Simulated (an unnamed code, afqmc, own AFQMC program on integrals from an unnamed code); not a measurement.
# How long does MP2 take for Si3PH9?

Si3PH9 has 13 atoms, and is taken here as neutral and with spin multiplicity 3, which need not be its ground state. A run at the MP2/def2-QZVPP level (550 basis functions) took 47 s in the unnamed code, on one NVIDIA H100 GPU and 2 threads of an AMD EPYC 7R13 (Zen 3).

Neighbour distances: Si–P 2.26 Å, Si–H 1.49 to 1.50 Å. The geometry need not be a minimum. Single points, run with the unnamed code. Settings: unrestricted.

| Method | Basis | Energy (hartree) | Correlation energy (hartree) | Wall time | Hardware | Notes |
| --- | --- | --- | --- | --- | --- | --- |
| PBE | def2-TZVP (202 functions) | −1214.47019 | – | 69 s | 2 threads, AMD EPYC 7R13 (Zen 3) |  |
| r²SCAN | def2-TZVP (202 functions) | −1214.98530 | – | 2.4 min | 2 threads, AMD EPYC 7R13 (Zen 3) |  |
| B3LYP | def2-TZVP (202 functions) | −1215.18010 | – | 1.9 min | 2 threads, AMD EPYC 7R13 (Zen 3) |  |
| PBE0 | def2-TZVP (202 functions) | −1214.58977 | – | 2.3 min | 2 threads, AMD EPYC 7R13 (Zen 3) |  |
| ωB97M-V | def2-TZVP (202 functions) | −1214.96345 | – | 4.4 min | 2 threads, AMD EPYC 7R13 (Zen 3) |  |
| B2PLYP | def2-TZVP (202 functions) | −1214.57361 | – | 2.0 min | 2 threads, AMD EPYC 7R13 (Zen 3) | 20 frozen orbitals |
| MP2 | def2-TZVPP (294 functions) | −1213.16279 | −0.52755 | 24 s | 1 × NVIDIA H100 + 2 threads, AMD EPYC 7R13 (Zen 3) | 20 frozen orbitals |
| MP2 | def2-QZVPP (550 functions) | −1213.24275 | −0.56761 | 47 s | 1 × NVIDIA H100 + 2 threads, AMD EPYC 7R13 (Zen 3) | 20 frozen orbitals |

No ratio to PBE/def2-TZVP is drawn for the higher levels, because of different hardware or settings or searches for a lower state.

The geometry is the same as above. Single point, computed with afqmc (an in-house AFQMC program). Settings: def2-TZVP (202 functions); unrestricted; 26 correlated electrons; integrals made beforehand. AFQMC/CISD (phaseless, with the CISD trial state; statistical error 0.62 millihartree) result: energy −1213.24632 hartree.

The MP2/def2-QZVPP run was launched with `dft run in.yaml --threads 2 --pin off --events-out ev --progress --plain --max-ram 49920MiB --backend cuda --devices 0, --max-vram 37GiB`.

Times are wall-clock times, each measured once on a shared host, where other jobs can slow it. Other jobs may have used the GPU too. The unnamed code was a development build of December 2026, and later builds may differ in speed. Unless noted, its times include a search for a lower state from other starts. Results belong to these settings; their convergence is not shown here.
